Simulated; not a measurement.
# What BLYP and CCSD(T) cost for C3H8BO

C3H8BO (SMILES [BH]OC(C)C) has 13 atoms, and is taken here as neutral and with spin multiplicity 2. A run at the CCSD(T)/def2-TZVPP level (267 basis functions) took 8.5 s, on one NVIDIA H100 GPU and 2 threads of an AMD EPYC 7R13 (Zen 3). Every run below took under a minute.

Neighbour distances include: C–O 1.44 Å, B–O 1.32 Å, C–C 1.51 Å, C–H 1.09 to 1.10 Å. Single points, run with an electronic-structure code. Settings: unrestricted.

| Method | Basis | Energy (hartree) | Correlation energy (hartree) | Dipole (D) | Wall time | Hardware | Notes |
| --- | --- | --- | --- | --- | --- | --- | --- |
| BLYP-D4 | def2-TZVPP (267 functions) | −219.17740 | – | – | 4.9 s | 2 threads, AMD EPYC 7R13 (Zen 3) |  |
| revPBE-D4 | def2-TZVPP (267 functions) | −219.21261 | – | – | 4.9 s | 2 threads, AMD EPYC 7R13 (Zen 3) |  |
| B97M-V | def2-TZVPP (267 functions) | −219.24446 | – | – | 19 s | 2 threads, AMD EPYC 7R13 (Zen 3) |  |
| r²SCAN-D4 | def2-TZVPP (267 functions) | −219.12909 | – | 2.04 | 11 s | 2 threads, AMD EPYC 7R13 (Zen 3) | also forces |
| CAM-B3LYP-D4 | def2-TZVPP (267 functions) | −219.15256 | – | – | 8.5 s | 2 threads, AMD EPYC 7R13 (Zen 3) |  |
| HSE06-D4 | def2-TZVPP (267 functions) | −218.98304 | – | – | 8.0 s | 2 threads, AMD EPYC 7R13 (Zen 3) |  |
| PBE0-D4 | def2-TZVPP (267 functions) | −218.99650 | – | – | 7.5 s | 2 threads, AMD EPYC 7R13 (Zen 3) |  |
| B2PLYP | def2-TZVPP (267 functions) | −219.06451 | – | – | 11 s | 2 threads, AMD EPYC 7R13 (Zen 3) | 5 frozen orbitals |
| MP2 | def2-QZVPP (525 functions) | −218.77959 | −0.89367 | – | 3.0 s | 1 × NVIDIA H100 + 2 threads, AMD EPYC 7R13 (Zen 3) | 5 frozen orbitals |
| RPA@PBE | def2-TZVPP (267 functions) | −219.23002 | −1.40664 | – | 11 s | 2 threads, AMD EPYC 7R13 (Zen 3) | 5 frozen orbitals |
| CCSD(T) | def2-TZVPP (267 functions) | −218.79241 | −0.91708 | – | 8.5 s | 1 × NVIDIA H100 + 2 threads, AMD EPYC 7R13 (Zen 3) | 5 frozen orbitals |

No ratio to BLYP-D4/def2-TZVPP is drawn for the higher levels, because of different hardware or settings or searches for a lower state.

The CCSD(T)/def2-TZVPP run was launched with `dft run in.yaml --threads 2 --pin off --events-out ev --progress --plain --max-ram 31744MiB --backend cuda --devices 0, --max-vram 18GiB`.

Times are wall-clock times, each measured once on a host shared with other jobs, which makes it rough. Other jobs may have used the GPU too. The program was a development build of December 2026, and later builds may differ in speed. Unless noted, its times include a search for a lower state from other starts. Results belong to these settings; their convergence is not shown here.
